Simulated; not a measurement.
Timings for B14: PBE, PBE0 and more

B14 has 14 atoms, and is taken here with a charge of −1 and with spin multiplicity 2. A run at the PBE0-D4/def2-TZVP level (434 basis functions) took 4.7 min, on 4 threads of an Arm Neoverse V1. Every run below took under five minutes.

Neighbour distances: B–B 1.55 to 1.87 Å. Single points, run with an electronic-structure code. Settings: def2-TZVP (434 functions); unrestricted; no search from other starts. Hardware for each run: 4 threads of an Arm Neoverse V1.

Method     Energy (hartree)  Wall time  Notes
PBE-D4     −347.31172        22 s       started from an earlier run
r²SCAN-D4  −347.61372        2.6 min    started from an earlier run
PBE0-D4    −347.35209        4.7 min

No ratio to PBE-D4 is drawn for r²SCAN-D4 or PBE0-D4, because of different settings or a start from an earlier run. ⟨S²⟩ of the unrestricted determinant reaches 1.02, against 0.75 for a pure spin state.

The PBE0-D4 run was launched with:
    dft run in.yaml --threads 4 --pin off --events-out ev --progress --plain --max-ram 6963MiB

Times are wall-clock times, each measured once on a host shared with other jobs, which makes it rough. The times of the program are those of a development build of December 2026. Results belong to these settings; their convergence is not shown here.
